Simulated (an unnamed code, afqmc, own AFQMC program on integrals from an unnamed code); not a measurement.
H2O2 at 13 levels of theory: results, times and hardware

H2O2 has 4 atoms, and is taken here as neutral and with spin multiplicity 3, which need not be its ground state. A run at the CCSDT(Q)/cc-pVTZ level (88 basis functions) took 28 s in the unnamed code, on one NVIDIA H100 GPU and 2 threads of an AMD EPYC 7R13 (Zen 3).

Neighbour distances: O–H 0.96 to 1.16 Å. The geometry need not be a minimum. Single points, run with the unnamed code.

Method          Basis                       Energy (hartree)  Correlation energy (hartree)  Wall time  Hardware                                            Notes
PBE             cc-pVTZ (88 functions)      −151.37186        –                             2.7 s      1 × NVIDIA H100 + 2 threads, AMD EPYC 7R13 (Zen 3)  unrestricted
r²SCAN          cc-pVTZ (88 functions)      −151.45802        –                             11 s       1 thread, AMD EPYC 7R13 (Zen 3)                     unrestricted
HF              cc-pVTZ (88 functions)      −150.79922        –                             1.9 s      1 thread, AMD EPYC 7R13 (Zen 3)                     unrestricted
B3LYP           cc-pVTZ (88 functions)      −151.53027        –                             2.1 s      1 × NVIDIA H100 + 2 threads, AMD EPYC 7R13 (Zen 3)  unrestricted
HSE06           cc-pVTZ (88 functions)      −151.35806        –                             2.5 s      1 × NVIDIA H100 + 2 threads, AMD EPYC 7R13 (Zen 3)  unrestricted
ωB97M-V         cc-pVTZ (88 functions)      −151.46764        –                             8.5 s      1 thread, AMD EPYC 7R13 (Zen 3)                     unrestricted
B2PLYP          cc-pVTZ (88 functions)      −151.42366        –                             2.9 s      1 × NVIDIA H100 + 2 threads, AMD EPYC 7R13 (Zen 3)  2 frozen orbitals; unrestricted
MP2             6-31G* (34 functions)       −151.02833        −0.30398                      0.90 s     1 thread, Arm Neoverse V1                           no frozen orbitals; unrestricted
RPA@PBE         cc-pVTZ (88 functions)      −151.49170        −0.75728                      4.7 s      1 × NVIDIA H100 + 2 threads, AMD EPYC 7R13 (Zen 3)  2 frozen orbitals; unrestricted
SC-NEVPT2(4,4)  cc-pVTZ (88 functions)      −151.22987        –                             2.3 s      1 × NVIDIA H100 + 2 threads, AMD EPYC 7R13 (Zen 3)  frozen core; restricted open-shell
CCSD(T)         cc-pVTZ (88 functions)      −151.26544        −0.46622                      11 s       1 × NVIDIA H100 + 2 threads, AMD EPYC 7R13 (Zen 3)  2 frozen orbitals; unrestricted; also forces
CCSD(T)         def2-QZVPP (174 functions)  −151.31485        −0.50034                      45 s       1 × NVIDIA H100 + 1 thread, AMD EPYC 7R13 (Zen 3)   2 frozen orbitals; unrestricted
CCSDT(Q)        cc-pVTZ (88 functions)      −151.26739        −0.46817                      28 s       1 × NVIDIA H100 + 2 threads, AMD EPYC 7R13 (Zen 3)  2 frozen orbitals; unrestricted

No ratio to PBE/cc-pVTZ is drawn for the higher levels, because of different hardware or settings or searches for a lower state. CCSDT(Q)/cc-pVTZ lies 1.95 millihartree below CCSD(T)/cc-pVTZ.

The geometry is the same as above. Single point, run with afqmc (an in-house AFQMC program). Settings: cc-pVTZ (88 functions); unrestricted; 14 correlated electrons; integrals made beforehand; AFQMC/HF (phaseless, with the HF trial state; statistical error 1.09 millihartree). Result: energy −151.26177 hartree.

The CCSDT(Q)/cc-pVTZ run was launched with:
    dft run in.yaml --threads 2 --pin off --events-out ev --progress --plain --max-ram 16896MiB --backend cuda --devices 0, --max-vram 18GiB

Times are wall-clock times, each measured once on a shared host, where other jobs can slow it. Other jobs may have used the GPU too. The times of the unnamed code are those of a development build of December 2026. Unless noted, its times include a search for a lower state from other starts. Results belong to these settings; their convergence is not shown here.
